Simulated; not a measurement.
# What PBE0 and CCSD(T) cost for C2H6BClMg

C2H6BClMg has 11 atoms, and is taken here as neutral and with spin multiplicity 1. A run at the CCSD(T)/def2-SVP level (108 basis functions) took 13 s, on 2 threads of an Arm Neoverse V1. Every run below took under a minute.

Neighbour distances include: Mg–Cl 2.20 Å, Mg–C 2.36 to 2.57 Å, Mg–B 2.17 Å, C–C 1.35 Å. Single points, computed with an electronic-structure code. Each one ran with 2 threads of an Arm Neoverse V1.

| Method | Basis | Energy (hartree) | Correlation energy (hartree) | HOMO–LUMO gap (eV) | Dipole (D) | Wall time | Notes |
| --- | --- | --- | --- | --- | --- | --- | --- |
| PBE0 | def2-TZVPD (246 functions) | −764.68123 | – | 7.03 | 2.56 | 11 s | also forces |
| MP2 | def2-TZVPP (251 functions) | −763.99351 | −0.84973 | – | – | 6.6 s | 9 frozen orbitals |
| CCSD(T) | def2-SVP (108 functions) | −763.42634 | −0.62745 | – | – | 13 s | 9 frozen orbitals |

No ratio to PBE0/def2-TZVPD is drawn for MP2/def2-TZVPP or CCSD(T)/def2-SVP, since the runs differ in settings.

The CCSD(T)/def2-SVP run was launched with `dft run input.yaml --threads 2 --pin off --max-ram 4350MiB --events-out events.jsonl --progress --plain --runs-dir runs`.

Each time is the wall time of a single run on a shared host, where other jobs can slow it. The program was a development build of December 2026, and later builds may differ in speed. Unless noted, its times include a search for a lower state from other starts. Results belong to these settings; their convergence is not shown here.
